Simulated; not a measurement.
# Timings for CoNiSi: PBE and r²SCAN

The system is a crystal of composition CoNiSi. A run at the r²SCAN level (12 atoms, 8×10×6 k mesh) needed 7.8 min, on 4 threads of an Arm Neoverse V2. Every run below took under ten minutes.

Cell: 12 atoms, space group Pnma, edges of 5.008, 3.681 and 7.065 Å, angles of 90°, 10.85 Å³ per atom. Single points with forces, stress, bands on a path, DOS, populations and fields on a grid, computed with an electronic-structure code. Settings: an 8×10×6 k mesh; spin-polarised. Each run used 4 threads of an Arm Neoverse V2.

| Method | Basis | Gap (eV) | Pressure (GPa) | Largest force (eV/Å) | Net moment (μB) | Wall time | Notes |
| --- | --- | --- | --- | --- | --- | --- | --- |
| PBE | PAW, 420 eV | none | 0.0 | 0.003 | 1.35 | 3.1 min | started from an earlier run |
| r²SCAN | PAW, 500 eV | none | −3.3 | 0.328 | 4.88 | 7.8 min |  |

No cost ratio is given, since the runs differ in settings.

The r²SCAN run was launched with `dft run input.yaml --threads 4 --pin off --max-ram 8192MiB --backend cpu --events-out ev --progress --plain --runs-dir out`.

Each time is the wall time of a single run on a shared host, where other jobs can slow it. The program was a development build of December 2026, and later builds may differ in speed. With spin, its times can include a search for a lower state. Some runs may not have reached the lowest state. The results hold for the settings shown, and need not be converged.
